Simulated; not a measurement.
# C3H5FOSi: results and run times by method

C3H5FOSi (SMILES C#C[SiH](F)OC) has 11 atoms, and is taken here as neutral and with spin multiplicity 3, which need not be its ground state. A run at the B2PLYP/cc-pVTZ-DK level (254 basis functions) finished in 2.8 min, on 4 threads of an Arm Neoverse V1. Every run below took under five minutes.

Neighbour distances include: Si–F 1.62 Å, Si–O 1.61 Å, Si–C 1.84 Å, C–O 1.40 Å. Single point, run with an electronic-structure code. Settings: def2-SVP (113 functions); unrestricted; no search from other starts. r²SCAN-D4 took 10 s on 2 threads of an Intel Xeon at 2.7 GHz. Result: energy −581.23108 hartree.

Another geometry was used too. Neighbour distances include: Si–F 1.59 Å, Si–O 1.62 Å, Si–C 1.82 Å, C–O 1.41 Å. Single point with forces, computed with an electronic-structure code. Settings: cc-pVTZ-DK (254 functions); unrestricted. B2PLYP (10 frozen orbitals) took 2.8 min on 4 threads of an Arm Neoverse V1. Result: energy −582.32198 hartree.

The B2PLYP/cc-pVTZ-DK run was launched with `dft run in.yaml --threads 4 --pin off --events-out ev --progress --plain --max-ram 10444MiB`.

Each time is the wall time of a single run on a host shared with other jobs, which makes it rough. The times of the program are those of a development build of December 2026. Unless noted, its times include a search for a lower state from other starts. Results belong to these settings; their convergence is not shown here.
